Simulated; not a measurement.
# What PBE and r²SCAN cost for BeHf

The system is a crystal of composition BeHf. A relaxation of cell and atoms at the r²SCAN level (2 atoms, 20×20×14 k mesh) needed 6.2 min, on 1 thread of an Arm Neoverse V1. Every run below took under ten minutes.

Starting cell: 2 atoms, space group P4/mmm, edges of 2.892, 2.892 and 3.791 Å, angles of 90°, 15.85 Å³ per atom. Relaxations of cell and atoms, run with an electronic-structure code. Settings: a 20×20×14 k mesh; no spin polarisation.
- PBE (plane waves to 420 eV with PAW): 2.1 min on 1 thread of an AMD EPYC 7B13 (Zen 3); relaxed volume 15.22 Å³/atom, no gap
- r²SCAN (plane waves to 500 eV with PAW): 6.2 min on 1 thread of an Arm Neoverse V1; relaxed volume 15.10 Å³/atom, no gap

No cost ratio is given, since the runs differ in hardware and settings.

The r²SCAN run was launched with `dft run input.yaml --threads 1 --pin off --max-ram 3072MiB --backend cpu --events-out ev --progress --plain --runs-dir out`.

Times are wall-clock times, each measured once on a shared host, where other jobs can slow it. The times of the program are those of a development build of December 2026. Results belong to these settings; their convergence is not shown here.
